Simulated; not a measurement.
# SnGeH6O2: results and run times by method

SnGeH6O2 (SMILES [H+].[H][O+]=[Ge-][H].[OH2+][SnH-2]) has 10 atoms, and is taken here as neutral and with spin multiplicity 1. A run at the r²SCAN-D4/def2-SVP level (116 basis functions) finished in 2.6 s, on 2 threads of an Arm Neoverse V1. Every run below took under ten seconds.

Neighbour distances include: Sn–O 2.46 Å, Ge–O 1.84 Å, Sn–H 1.92 Å, Ge–H 1.81 Å. No bond of normal length joins GeH2O, SnH3O and H, which come within 1.72 Å. Single points, computed with an electronic-structure code. Hardware for each run: 2 threads of an Arm Neoverse V1.

| Method | Basis | Energy (hartree) | Wall time | Notes |
| --- | --- | --- | --- | --- |
| r²SCAN-D4 | def2-SVP (116 functions) | −2444.95302 | 2.6 s | no search from other starts; core potential |
| HF | STO-3G (61 functions) | −8166.03922 | 0.68 s |  |

No cost ratio is given, since the runs differ in settings.

The r²SCAN-D4/def2-SVP run was launched with `dft run input.yaml --threads 2 --pin off --max-ram 4350MiB --events-out events.jsonl --progress --plain --runs-dir runs`.

Times are wall-clock times, each measured once on a host shared with other jobs, which makes it rough. The program was a development build of December 2026, and later builds may differ in speed. Unless noted, its times include a search for a lower state from other starts. Results belong to these settings; their convergence is not shown here.
